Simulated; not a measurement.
# C2H5N3Si at 3 levels of theory: results, times and hardware

C2H5N3Si (SMILES [SiH3]c1nnc[nH]1) has 11 atoms, and is taken here as neutral and with spin multiplicity 1. A run at the CCSD(T)/def2-SVP level (113 basis functions) finished in 11 s, on 2 threads of an Arm Neoverse V2. Every run below took under a minute.

Neighbour distances include: Si–C 1.88 Å, N–N 1.37 Å, C–N 1.31 to 1.38 Å, Si–H 1.49 Å. Single points, computed with an electronic-structure code. Each run used 2 threads of an Arm Neoverse V2.

| Method | Basis | Energy (hartree) | Correlation energy (hartree) | Wall time | Notes |
| --- | --- | --- | --- | --- | --- |
| MP2 | def2-TZVPP (267 functions) | −532.03467 | −1.04026 | 6.3 s | 10 frozen orbitals |
| CCSD(T) | def2-SVP (113 functions) | −531.53219 | −0.91960 | 11 s | 10 frozen orbitals |

No cost ratio is given, since the runs differ in settings.

Another geometry was used too. Neighbour distances include: Si–C 1.87 Å, N–N 1.34 Å, C–N 1.30 to 1.37 Å, Si–H 1.46 to 1.47 Å. Single point, run with an electronic-structure code. Settings: def2-SVP (113 functions); no search from other starts. r²SCAN-D4 took 1.7 s on 2 threads of an Arm Neoverse V2. Result: energy −532.50449 hartree.

The CCSD(T)/def2-SVP run was launched with `dft run input.yaml --threads 2 --pin off --max-ram 4350MiB --events-out events.jsonl --progress --plain --runs-dir runs`.

Times are wall-clock times, each measured once on a shared host, where other jobs can slow it. The times of the program are those of a development build of December 2026. Unless noted, its times include a search for a lower state from other starts. Results belong to these settings; their convergence is not shown here.
